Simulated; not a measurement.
# The cost of calculations on C6H8CuN3

C6H8CuN3 has 18 atoms, and is taken here as neutral and with spin multiplicity 3, which need not be its ground state. A run at the PBE0-D4/def2-TZVP level (372 basis functions) needed 21 s, on one NVIDIA H100 GPU and 2 threads of an AMD EPYC 7R13 (Zen 3). Every run below took under a minute.

Neighbour distances: Cu–C 1.86 to 1.90 Å, C–N 1.18 to 1.45 Å, C–C 1.37 Å, C–H 1.09 to 1.11 Å. Single points, computed with an electronic-structure code. Settings: def2-TZVP (372 functions); unrestricted; no search from other starts. Each run used one NVIDIA H100 GPU and 2 threads of an AMD EPYC 7R13 (Zen 3).
- PBE-D4 (started from an earlier run): 7.5 s; energy −2037.54046 hartree
- r²SCAN-D4 (started from an earlier run): 9.5 s; energy −2038.01969 hartree
- PBE0-D4: 21 s; energy −2037.54161 hartree

No ratio to PBE-D4 is drawn for r²SCAN-D4 or PBE0-D4, because of different settings or a start from an earlier run.

The PBE0-D4 run was launched with `dft run in.yaml --threads 2 --pin off --events-out ev --progress --plain --max-ram 32768MiB --backend cuda --devices 0, --max-vram 18GiB`.

Times are wall-clock times, each measured once on a shared host, where other jobs can slow it. Other jobs may have used the GPU too. The times of the program are those of a development build of December 2026. The results hold for the settings shown, and need not be converged.
